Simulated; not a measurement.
# Timings for MgTi2P2H2O10: PBE and r²SCAN

The system is a periodic cell of composition MgTi2P2H2O10. A run at the r²SCAN level (17 atoms, 5×5×4 k mesh) needed 3.7 min, on 2 threads of an Intel Xeon 6975P-C (Granite Rapids). Every run below took under five minutes.

Cell: 17 atoms, space group P1, edges of 5.270, 5.480 and 7.354 Å, angles of 108°, 109.3° and 95.5°, 10.94 Å³ per atom. Single points with forces, stress, populations and field gradients, computed with an electronic-structure code. Settings: a 5×5×4 k mesh; spin-polarised. Each run used 2 threads of an Intel Xeon 6975P-C (Granite Rapids).
- PBE (plane waves to 420 eV with PAW; also fields on a grid): 1.7 min; gap 0.11 eV, pressure 0.2 GPa, largest force 0.137 eV/Å, net moment 2.00 μB
- r²SCAN (plane waves to 500 eV with PAW): 3.7 min; gap 0.55 eV, pressure −4.5 GPa, largest force 0.811 eV/Å, net moment 0.00 μB

No cost ratio is given, since the runs differ in settings.

The r²SCAN run was launched with `dft run input.yaml --threads 2 --pin off --max-ram 5120MiB --backend cpu --events-out ev --progress --plain --runs-dir out`.

Each time is the wall time of a single run on a host shared with other jobs, which makes it rough. The times of the program are those of a development build of December 2026. With spin, its times can include a search for a lower state. Gaps are read on the k mesh, which can miss the band edges. Results belong to these settings; their convergence is not shown here.
